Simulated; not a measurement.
# C6H10FN at 3 levels of theory: results, times and hardware

C6H10FN (SMILES CCC1C=C(N)C1F) has 18 atoms, and is taken here as neutral and with spin multiplicity 1. A run at the CCSD(T)/def2-SVP level (162 basis functions) finished in 2.2 min, on 2 threads of an Arm Neoverse V2. Every run below took under five minutes.

Neighbour distances include: C–F 1.39 Å, C–N 1.37 Å, C–C 1.37 to 1.57 Å, N–H 1.02 Å. Single points, computed with an electronic-structure code. Each one ran with 2 threads of an Arm Neoverse V2.

| Method | Basis | Energy (hartree) | Correlation energy (hartree) | Wall time | Notes |
| --- | --- | --- | --- | --- | --- |
| MP2 | def2-TZVPP (388 functions) | −388.47111 | −1.45781 | 25 s | 8 frozen orbitals |
| CCSD(T) | def2-SVP (162 functions) | −387.85614 | −1.28498 | 2.2 min | 8 frozen orbitals |

No ratio is drawn from the two times, since the runs differ in settings.

Another geometry was used too. Neighbour distances include: C–F 1.38 Å, C–N 1.37 Å, C–C 1.34 to 1.55 Å, N–H 1.01 Å. Single point, computed with an electronic-structure code. Settings: def2-SVP (162 functions); no search from other starts. r²SCAN-D4 took 3.9 s on 2 threads of an Arm Neoverse V2. Result: energy −388.69908 hartree, HOMO–LUMO gap 5.17 eV.

The CCSD(T)/def2-SVP run was launched with `dft run input.yaml --threads 2 --pin off --max-ram 5220MiB --events-out events.jsonl --progress --plain --runs-dir runs`.

Each time is the wall time of a single run on a shared host, where other jobs can slow it. The times of the program are those of a development build of December 2026. Unless noted, its times include a search for a lower state from other starts. The results hold for the settings shown, and need not be converged.
